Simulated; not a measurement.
# Timings for NiSi53: PBE, HSE06 and more

The system is a supercell of composition NiSi53 with a charge of +2 per cell. A run at the HSE06 level (54 atoms, 1×1×1 shifted k mesh) took 1.7 min, on 8 threads of an AMD EPYC 7R43 (Zen 3), building on an earlier run.

Cell: 54 atoms, edges of 11.603 Å, angles of 60°, 20.46 Å³ per atom. Single points with forces, run with an electronic-structure code. Settings: no spin polarisation. Hardware for each run: 8 threads of an AMD EPYC 7R43 (Zen 3).

| Method | Basis | k mesh | Gap (eV) | Largest force (eV/Å) | Wall time | Notes |
| --- | --- | --- | --- | --- | --- | --- |
| PBE | PAW (an earlier set), 420 eV | 2×2×2 shifted | 0.02 | 0.079 | 24 s | started from an earlier run; also populations and analysis of states |
| r²SCAN | PAW (an earlier set), 500 eV | 2×2×2 shifted | 0.04 | 0.047 | 50 s |  |
| HSE06 | PAW (an earlier set), 420 eV | 1×1×1 shifted | – | 0.383 | 1.7 min | started from an earlier run; also populations and analysis of states |

No ratio to PBE is drawn for r²SCAN or HSE06, since the runs differ in settings. At one k point in this cell, the results of HSE06 may be off.

The HSE06 run was launched with `dft run input.yaml --threads 8 --pin off --max-ram 18841MiB --backend cpu --events-out ev --progress --plain --runs-dir out`.

Each time is the wall time of a single run on a host shared with other jobs, which makes it rough. The times of the program are those of a development build of December 2026. Gaps lie between the cell's highest filled and lowest empty level on the k mesh. The results hold for the settings shown, and need not be converged.
